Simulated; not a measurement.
# Timings for KCoF3: PBE and r²SCAN

The system is a crystal of composition KCoF3. A run at the r²SCAN level (5 atoms, 12×12×4 k mesh) took 2.4 min, on 1 thread of an Arm Neoverse V2. Every run below took under five minutes.

Cell: 5 atoms, space group P3m1, edges of 3.598, 3.598 and 6.457 Å, angles of 90°, 90° and 120°, 14.47 Å³ per atom. Single points with forces, stress and populations, run with an electronic-structure code. Settings: a 12×12×4 k mesh; spin-polarised. Each run used 1 thread of an Arm Neoverse V2.
- PBE (plane waves to 420 eV with PAW; also bands on a path, DOS, Bader charges and fields on a grid): 2.9 min; gap 0.99 eV, pressure 0.0 GPa, net moment 3.00 μB
- r²SCAN (plane waves to 500 eV with PAW): 2.4 min; gap 2.30 eV, pressure −3.4 GPa, net moment 3.00 μB

No ratio is drawn from the two times, since the runs differ in settings.

The r²SCAN run was launched with `dft run input.yaml --threads 1 --pin off --max-ram 2560MiB --backend cpu --events-out ev --progress --plain --runs-dir out`.

Times are wall-clock times, each measured once on a shared host, where other jobs can slow it. The times of the program are those of a development build of December 2026. With spin, its times can include a search for a lower state. Gaps are read on the k mesh, which can miss the band edges. Some runs may not have reached the lowest state. Results belong to these settings; their convergence is not shown here.
